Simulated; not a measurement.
# CuGeN at 2 levels of theory: results, times and hardware

The system is a crystal of composition CuGeN. A relaxation of cell and atoms at the r²SCAN+rVV10 level (6 atoms, 10×10×10 k mesh) needed 3.0 min, on 2 threads of an Arm Neoverse V1.

Starting cell: 6 atoms, space group R-3m, edges of 9.359 Å, angles of 18.2°, 11.68 Å³ per atom. Relaxation of cell and atoms, computed with an electronic-structure code. Settings: plane waves to 500 eV with PAW; a 10×10×10 k mesh; no spin polarisation. r²SCAN+rVV10 took 3.0 min on 2 threads of an Arm Neoverse V1. Result: relaxed volume 11.85 Å³/atom, gap 0.20 eV.

Starting cell: 6 atoms, edges of 9.258, 9.218 and 9.168 Å, angles of 18.3°, 18.4° and 18.7°, 11.45 Å³ per atom. Relaxation of cell and atoms, run with an electronic-structure code. Further output: fields on a grid. Settings: plane waves to 420 eV with PAW; a 6×6×6 k mesh; no spin polarisation. PBEsol took 9.9 min on 2 threads of an Arm Neoverse V1. Result: relaxed volume 12.44 Å³/atom, no gap.

The r²SCAN+rVV10 run was launched with `dft run input.yaml --threads 2 --pin off --max-ram 2211MiB --backend cpu --events-out ev --progress --plain --runs-dir out`.

Each time is the wall time of a single run on a host shared with other jobs, which makes it rough. The program was a development build of December 2026, and later builds may differ in speed. Gaps are read on the k mesh, which can miss the band edges. Results belong to these settings; their convergence is not shown here.
